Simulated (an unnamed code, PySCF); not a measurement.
# KLi: results and run times by method

KLi has 2 atoms, and is taken here with a charge of +1 and with spin multiplicity 2.

Neighbour distances: K–Li 3.27 Å. Single points, run with PySCF 2.14.0. Settings: STO-3G (18 functions); unrestricted. Each run used 1 thread of an Intel Xeon Platinum 8488C (Sapphire Rapids).

| Method | Energy (hartree) | Correlation energy (hartree) | Wall time | Notes |
| --- | --- | --- | --- | --- |
| PBE | −600.79283 | – | 2.0 s |  |
| SVWN5 | −599.12606 | – | 1.4 s |  |
| r²SCAN | −601.03015 | – | 2.8 s |  |
| B3LYP | −601.05513 | – | 2.2 s |  |
| M06-2X | −601.06758 | – | 4.5 s |  |
| PBE0 | −600.87863 | – | 2.9 s |  |
| B2PLYP | −600.87105 | – | 2.7 s | 5 frozen orbitals |
| MP2 | −600.35462 | −0.01273 | 0.77 s | 5 frozen orbitals |
| CISD | −600.35614 | −0.01426 | 0.71 s | 5 frozen orbitals |
| CCSD(T) | −600.35658 | −0.01470 | 0.93 s | 5 frozen orbitals |
| CCSDT | −600.35662 | −0.01473 | 1.8 s | 5 frozen orbitals |

No ratio to PBE is drawn for the higher levels, because of a very short run.

Another geometry was used too. Neighbour distances: K–Li 3.40 Å. Single points, run with the unnamed code. Settings: unrestricted. Hardware for each run: 2 threads of an AMD EPYC 7R13 (Zen 3).

| Method | Basis | Energy (hartree) | Correlation energy (hartree) | Notes |
| --- | --- | --- | --- | --- |
| SVWN5 | def2-SVP (33 functions) | −605.29041 | – |  |
| ωB97M-V | def2-TZVPP (52 functions) | −607.20962 | – |  |
| B2PLYP | def2-TZVPP (52 functions) | −607.09620 | – | 5 frozen orbitals |
| CCSD(T) | def2-TZVPP (52 functions) | −606.65385 | −0.20289 | 5 frozen orbitals |

No ratio to SVWN5/def2-SVP is drawn for ωB97M-V/def2-TZVPP, B2PLYP/def2-TZVPP or CCSD(T)/def2-TZVPP, since the runs differ in settings.

The CCSD(T)/def2-TZVPP run was launched with `dft run in.yaml --threads 2 --pin off --events-out ev --progress --plain --max-ram 32768MiB --backend cpu`.

Times are wall-clock times, each measured once on a host shared with other jobs, which makes it rough. Results belong to these settings; their convergence is not shown here.
